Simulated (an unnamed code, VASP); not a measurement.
# How long does r²SCAN take for Y10?

The system is a slab of composition Y10. A relaxation of the atoms at the r²SCAN level (10 atoms, 9×6×1 k mesh) finished in 3.7 min in the unnamed code, on 2 threads of an Intel Xeon Platinum 8488C (Sapphire Rapids).

Starting cell: 10 atoms, edges of 3.683, 5.697 and 28.820 Å, angles of 90°. Relaxation of the atoms, computed with the unnamed code. Further output: fields on a grid. Settings: plane waves to 500 eV with PAW; a 9×6×1 k mesh; no spin polarisation. r²SCAN took 3.7 min on 2 threads of an Intel Xeon Platinum 8488C (Sapphire Rapids). Result: no gap.

Another structure of this composition: 10 atoms, edges of 3.598, 3.598 and 41.142 Å, angles of 90°, 90° and 60°. Single point with forces and stress, run with VASP 6.6.1. Settings: plane waves to 400 eV with PAW (Y_sv); a 15×15×1 k mesh; no spin polarisation; PBEsol, with 1 MPI rank on an AMD EPYC (Zen 5). Result: no gap, largest force 0.009 eV/Å.

The r²SCAN run was launched with `dft run input.yaml --threads 2 --pin off --max-ram 5120MiB --backend cpu --events-out ev --progress --plain --runs-dir out`.

Each time is the wall time of a single run on a host shared with other jobs, which makes it rough. The times of the unnamed code are those of a development build of December 2026. The results hold for the settings shown, and need not be converged.
